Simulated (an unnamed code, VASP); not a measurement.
# What PBE and G₀W₀+BSE@PBEsol cost for CaSe

The system is a crystal of composition CaSe. A run at the G₀W₀+BSE@PBEsol level (2 atoms, 4×4×4 k mesh) finished in 6.4 min in VASP, with 1 MPI rank on an Intel Xeon Platinum 8375C (Ice Lake).

Cell: 2 atoms, space group F-43m, edges of 4.667 Å, angles of 60°, 35.94 Å³ per atom. Single points, run with VASP 6.6.1. Settings: no spin polarisation.

| Method | Basis | k mesh | Gap (eV) | Lowest direct exciton (eV) | Pressure (GPa) | Correlation energy (eV/atom) | Wall time | Hardware | Notes |
| --- | --- | --- | --- | --- | --- | --- | --- | --- | --- |
| PBE | PAW (Ca_sv_GW, Se_GW), 450 eV | 4×4×4 | 3.14 | – | −0.4 | – | 11 s | 1 MPI rank, Intel Xeon Platinum 8375C (Ice Lake) | also fields on a grid |
| B3LYP | PAW (Ca_sv, Se), 400 eV | 3×3×3 | 4.54 | – | 0.5 | – | 62 s | 1 MPI rank, Intel Xeon Platinum 8259CL (Cascade Lake) |  |
| RPA@PBE | PAW (Ca_sv_GW, Se_GW), 400 eV | 3×3×3 | – | – | – | −10.905 | 9.9 min | 1 MPI rank, Intel Xeon 6975P-C (Granite Rapids) | response to 200 eV, extrapolated; PRECFOCK = Fast |
| G₀W₀@PBE | PAW (Ca_sv_GW, Se_GW), 450 eV | 3×3×3 | 4.61 | – | – | – | 9.1 min | 1 MPI rank, Intel Xeon Platinum 8175M (Skylake) | 692 bands; screening to 200 eV; PRECFOCK = Fast |
| G₀W₀@PBEsol | PAW (Ca_sv_GW, Se_GW), 500 eV | 3×3×3 | 4.52 | – | – | – | 2.9 min | 1 MPI rank, AMD EPYC 9R45 (Zen 5) | 278 bands; screening to 200 eV; PRECFOCK = Fast |
| QSGW@PBEsol | PAW (Ca_sv_GW, Se_GW), 500 eV | 3×3×3 | 5.28 | – | – | – | 13 min | 1 MPI rank, Intel Xeon 6975P-C (Granite Rapids) | 325 bands; screening to 120 eV; 4 iterations; PRECFOCK = Fast |
| G₀W₀+BSE@PBEsol | PAW (Ca_sv_GW, Se_GW), 450 eV | 4×4×4 | 4.41 | 3.75 | – | – | 6.4 min | 1 MPI rank, Intel Xeon Platinum 8375C (Ice Lake) | 249 bands; screening to 100 eV; BSE over 3 filled and 4 empty bands; PRECFOCK = Fast in GW |

No ratio to PBE is drawn for the higher levels, since the runs differ in hardware or settings. The 4.61 eV of G₀W₀@PBE is a quasiparticle gap; its starting point has 3.15 eV. The exciton of G₀W₀+BSE@PBEsol is to be compared with that run's direct quasiparticle gap of 4.45 eV. The time of B3LYP includes a first step with PBE, which took 5.4 s. Of the 6.4 min for G₀W₀+BSE@PBEsol, the GW step itself took 4.9 min and the BSE step took 18 s.

Another cell: 2 atoms, space group F-43m, edges of 4.638 Å, angles of 60°, 35.27 Å³ per atom. Single points, run with the unnamed code. Settings: no spin polarisation.

| Method | Basis | k mesh | Gap (eV) | Pressure (GPa) | Notes |
| --- | --- | --- | --- | --- | --- |
| PBE | PAW, 420 eV | 6×6×6 | 3.21 | 0.4 | also forces, stress, bands on a path and fields on a grid |
| r²SCAN | PAW, 500 eV | 4×4×4 | 3.70 | 0.0 | also forces, stress and fields on a grid |
| HF | PAW, 420 eV | 4×4×4 | 9.84 | 3.7 | also forces, stress and bands on a path |
| PBE0 | PAW, 420 eV | 4×4×4 | 4.76 | 0.3 | also forces, stress, bands on a path and fields on a grid |
| G₀W₀@PBE | PAW, 420 eV | 4×4×4 | 4.60 | – | 522 empty bands; screening to 220 eV; contour deformation |
| G₀W₀@PBE | PAW, 420 eV | 4×4×4 | 4.61 | – | 750 empty bands; screening to 260 eV; contour deformation |

No ratio to PBE is drawn for the higher levels, since the runs differ in hardware or settings. The 4.60 eV of G₀W₀@PBE (CPU) is a quasiparticle gap; its starting point has 3.20 eV. A busy host probably lengthened the run of G₀W₀@PBE (GPU).

Starting cell: 2 atoms, space group F-43m, edges of 4.659 Å, angles of 60°, 35.76 Å³ per atom. Relaxations of cell and atoms, computed with VASP 6.6.1. Settings: plane waves to 600 eV with PAW (Ca_sv, Se); a 6×6×6 k mesh; no spin polarisation.

| Method | Relaxed volume (Å³/atom) | Gap (eV) | Wall time | Hardware |
| --- | --- | --- | --- | --- |
| LDA | 33.21 | 3.13 | 21 s | 1 MPI rank, Intel Xeon 6975P-C (Granite Rapids) |
| r²SCAN | 35.46 | 3.67 | 4.6 min | 1 MPI rank, virtual AMD Turin |

No cost ratio is given, since the runs differ in hardware and settings. The cell relaxes to 35.46 Å³ per atom with r²SCAN, against 33.21 with LDA. The time of r²SCAN includes a first step with PBE, which took 22 s. A busy host probably lengthened the run of r²SCAN.

Starting cell: 2 atoms, space group F-43m, edges of 4.638 Å, angles of 60°, 35.27 Å³ per atom. Relaxation of cell and atoms, computed with VASP 6.6.1. Settings: plane waves to 600 eV with PAW (Ca_sv, Se); a 4×4×4 k mesh; no spin polarisation. HSE06 took 23 min with 1 MPI rank on an AMD EPYC 7R43 (Zen 3). Result: relaxed volume 35.62 Å³/atom, gap 4.06 eV.

The time of HSE06 includes a first step with PBE, which took 26 s.

Each step of the G₀W₀+BSE@PBEsol run was launched with `mpirun -np 1 vasp_std > vasp.out`.

Times are wall-clock times, each measured once on a shared host, where other jobs can slow it. Gaps are read on the k mesh, which can miss the band edges. The results hold for the settings shown, and need not be converged.
